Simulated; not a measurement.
# The cost of calculations on BNOCl2

BNOCl2 (SMILES Cl[B-]1(Cl)N=[O+]1) has 5 atoms, and is taken here as neutral and with spin multiplicity 1. A run at the r²SCAN-D4/def2-SVP level (78 basis functions) took 5.4 s, on 1 thread of an Intel Xeon at 2.5 GHz (Skylake/Cascade Lake). Every run below took under ten seconds.

Neighbour distances: B–Cl 1.79 Å, N–O 1.24 Å, B–O 1.51 Å, B–N 1.48 Å. Single points, run with an electronic-structure code. Each one ran with 1 thread of an Intel Xeon at 2.5 GHz (Skylake/Cascade Lake).

| Method | Basis | Energy (hartree) | HOMO–LUMO gap (eV) | Wall time | Notes |
| --- | --- | --- | --- | --- | --- |
| r²SCAN-D4 | def2-SVP (78 functions) | −1074.67169 | 1.49 | 5.4 s | no search from other starts |
| HF | STO-3G (33 functions) | −1061.13200 | – | 1.3 s |  |

No ratio is drawn from the two times, since the runs differ in settings.

The r²SCAN-D4/def2-SVP run was launched with `dft run input.yaml --threads 1 --pin off --max-ram 2610MiB --events-out events.jsonl --progress --plain --runs-dir runs`.

Times are wall-clock times, each measured once on a host shared with other jobs, which makes it rough. The times of the program are those of a development build of December 2026. Unless noted, its times include a search for a lower state from other starts. Results belong to these settings; their convergence is not shown here.
